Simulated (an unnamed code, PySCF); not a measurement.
# What r²SCAN and CCSD(T) cost for C6H4BrF

C6H4BrF (SMILES Fc1ccc(Br)cc1) has 12 atoms, and is taken here as neutral and with spin multiplicity 1. A run at the CCSD(T)/def2-SVP level (150 basis functions) took 2.1 min in the unnamed code, on 2 threads of an Arm Neoverse V1.

Neighbour distances: C–Br 1.91 Å, C–F 1.34 Å, C–C 1.39 to 1.40 Å, C–H 1.09 Å. Single points, computed with the unnamed code. Each run used 2 threads of an Arm Neoverse V1.
- MP2 (def2-TZVPP, 321 functions; 16 frozen orbitals): 27 s; energy −2902.96833 hartree, correlation energy −1.45934 hartree
- CCSD(T) (def2-SVP, 150 functions; 16 frozen orbitals): 2.1 min; energy −2902.07980 hartree, correlation energy −1.26269 hartree

No ratio is drawn from the two times, since the runs differ in settings.

Another geometry was used too. Neighbour distances: C–Br 1.90 Å, C–F 1.35 Å, C–C 1.38 to 1.39 Å, C–H 1.08 Å. TDDFT calculation with polarisability, run with PySCF 2.14.0 (with in-house routines). Settings: def2-SVPD (216 functions); density fitting; PBE0 (6 singlets and 2 triplets). Result: lowest singlet excitation 5.11 eV, HOMO–LUMO gap 6.19 eV.

Neighbour distances: C–Br 1.90 Å, C–F 1.35 Å, C–C 1.38 to 1.39 Å, C–H 1.08 Å. Single point, computed with the unnamed code. Settings: def2-SVP (150 functions); no search from other starts. r²SCAN-D4 took 5.1 s on 2 threads of an Arm Neoverse V1. Result: energy −2904.30127 hartree, HOMO–LUMO gap 4.62 eV.

The CCSD(T)/def2-SVP run was launched with `dft run input.yaml --threads 2 --pin off --max-ram 5220MiB --events-out events.jsonl --progress --plain --runs-dir runs`.

Each time is the wall time of a single run on a shared host, where other jobs can slow it. The unnamed code was a development build of December 2026, and later builds may differ in speed. Unless noted, its times include a search for a lower state from other starts. The results hold for the settings shown, and need not be converged.
